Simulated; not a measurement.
# How long does r²SCAN take for Zr2Si?

The system is a crystal of composition Zr2Si. A relaxation of cell and atoms at the r²SCAN level (6 atoms, 10×10×10 k mesh) needed 3.6 min, on 1 thread of an Arm Neoverse V1.

Starting cell: 6 atoms, space group I4/mcm, edges of 5.382 Å, angles of 104.1°, 104.1° and 120.8°, 19.41 Å³ per atom. Relaxations of cell and atoms, computed with an electronic-structure code. Settings: a 10×10×10 k mesh; no spin polarisation.
- PBE (plane waves to 420 eV with PAW): 73 s on 1 thread of an Arm Neoverse V2; relaxed volume 19.43 Å³/atom, no gap
- r²SCAN (plane waves to 500 eV with PAW): 3.6 min on 1 thread of an Arm Neoverse V1; relaxed volume 19.40 Å³/atom, no gap

No cost ratio is given, since the runs differ in hardware and settings.

The r²SCAN run was launched with `dft run input.yaml --threads 1 --pin off --max-ram 2560MiB --backend cpu --events-out ev --progress --plain --runs-dir out`.

Times are wall-clock times, each measured once on a shared host, where other jobs can slow it. The program was a development build of December 2026, and later builds may differ in speed. Results belong to these settings; their convergence is not shown here.
